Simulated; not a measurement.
# The cost of calculations on C2H6BFSe

C2H6BFSe (SMILES C[Se]BCF) has 11 atoms, and is taken here as neutral and with spin multiplicity 1. A run at the CCSD(T)/def2-TZVPP level (256 basis functions) took 4.4 min, on 4 threads of an Arm Neoverse V1.

Neighbour distances include: C–Se 1.95 Å, B–Se 1.90 Å, C–F 1.39 Å, B–C 1.57 Å. Single points, run with an electronic-structure code. Each one ran with 4 threads of an Arm Neoverse V1.

| Method | Basis | Energy (hartree) | Correlation energy (hartree) | HOMO–LUMO gap (eV) | Dipole (D) | Wall time | Notes |
| --- | --- | --- | --- | --- | --- | --- | --- |
| PBE-D4 | def2-TZVPP (256 functions) | −2605.55653 | – | 4.24 | 2.49 | 2.6 s | also forces |
| r²SCAN-D4 | def2-TZVPP (256 functions) | −2606.04141 | – | 4.75 | 2.47 | 5.5 s | also forces |
| PBE0-D4 | def2-TZVPP (256 functions) | −2605.65257 | – | 6.21 | – | 3.3 s |  |
| ωB97M-V | def2-TZVPP (256 functions) | −2605.93810 | – | 10.26 | 2.42 | 13 s | also forces |
| ωB97X-V | def2-TZVPP (256 functions) | −2605.87752 | – | 10.57 | – | 8.5 s |  |
| B2PLYP | def2-TZVPP (256 functions) | −2605.62496 | – | – | – | 6.5 s | 13 frozen orbitals |
| MP2 | def2-QZVPP (497 functions) | −2604.66839 | −1.32603 | – | – | 27 s | 13 frozen orbitals |
| CCSD(T) | def2-TZVPP (256 functions) | −2604.33153 | −1.04546 | – | – | 4.4 min | 13 frozen orbitals |

On like hardware and at like settings, r²SCAN-D4/def2-TZVPP took about 2.1 times as long as PBE-D4/def2-TZVPP, and ωB97M-V/def2-TZVPP about 4.8 times. No ratio to PBE-D4/def2-TZVPP is drawn for the other higher levels, since the runs differ in settings.

The CCSD(T)/def2-TZVPP run was launched with `dft run in.yaml --threads 4 --pin off --events-out ev --progress --plain --max-ram 10444MiB`.

Each time is the wall time of a single run on a shared host, where other jobs can slow it. The program was a development build of December 2026, and later builds may differ in speed. Unless noted, its times include a search for a lower state from other starts. The results hold for the settings shown, and need not be converged.
